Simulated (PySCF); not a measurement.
# What PBE and B3LYP cost for C8H15NO2

C8H15NO2 (SMILES CON(C)C(=O)C=CC(C)C) has 26 atoms, and is taken here as neutral and with spin multiplicity 1. An NMR calculation at the B3LYP/pcSseg-1 level (262 basis functions) needed 2.3 min in PySCF, on 1 thread of an Intel Xeon Platinum 8375C (Ice Lake). Every run below took under five minutes.

Neighbour distances include: N–O 1.39 Å, C–O 1.22 to 1.42 Å, C–N 1.36 to 1.44 Å, C–C 1.33 to 1.53 Å. NMR calculations, computed with PySCF 2.14.0 (with in-house routines). Settings: pcSseg-1 (262 functions); density fitting. Hardware for each run: 1 thread of an Intel Xeon Platinum 8375C (Ice Lake).
- PBE: 3.9 min; mean C shielding 104.3 ppm, mean H shielding 28.65 ppm, HOMO–LUMO gap 3.86 eV
- B3LYP: 2.3 min; mean C shielding 102.2 ppm, mean H shielding 28.87 ppm, HOMO–LUMO gap 5.73 eV
- PBE0: 2.3 min; mean C shielding 108.1 ppm, mean H shielding 28.76 ppm, HOMO–LUMO gap 6.16 eV

No ratio to PBE is drawn for B3LYP or PBE0, because of possibly different loads on the hosts. A busy host probably lengthened the runs of PBE, B3LYP and PBE0.

Times are wall-clock times, each measured once on a shared host, where other jobs can slow it. Results belong to these settings; their convergence is not shown here.
